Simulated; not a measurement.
# SiNHOF: results and run times by method

SiNHOF (SMILES O[N+]#[Si]F) has 5 atoms, and is taken here with a charge of +1 and with spin multiplicity 1. A run at the r²SCAN-D4/def2-SVP level (65 basis functions) finished in 4.0 s, on 1 thread of an AMD EPYC (Zen 3).

Neighbour distances: Si–F 1.55 Å, Si–N 1.61 Å, N–O 1.33 Å, O–H 0.98 Å. Single points, run with an electronic-structure code. Each one ran with 1 thread of an AMD EPYC (Zen 3).
- r²SCAN-D4 (def2-SVP, 65 functions; no search from other starts): 4.0 s; energy −519.08810 hartree
- HF (STO-3G, 25 functions): 0.70 s; energy −511.44707 hartree

No ratio is drawn from the two times, since the runs differ in settings.

The r²SCAN-D4/def2-SVP run was launched with `dft run input.yaml --threads 1 --pin off --max-ram 2610MiB --events-out events.jsonl --progress --plain --runs-dir runs`.

Each time is the wall time of a single run on a host shared with other jobs, which makes it rough. The program was a development build of December 2026, and later builds may differ in speed. Unless noted, its times include a search for a lower state from other starts. Results belong to these settings; their convergence is not shown here.
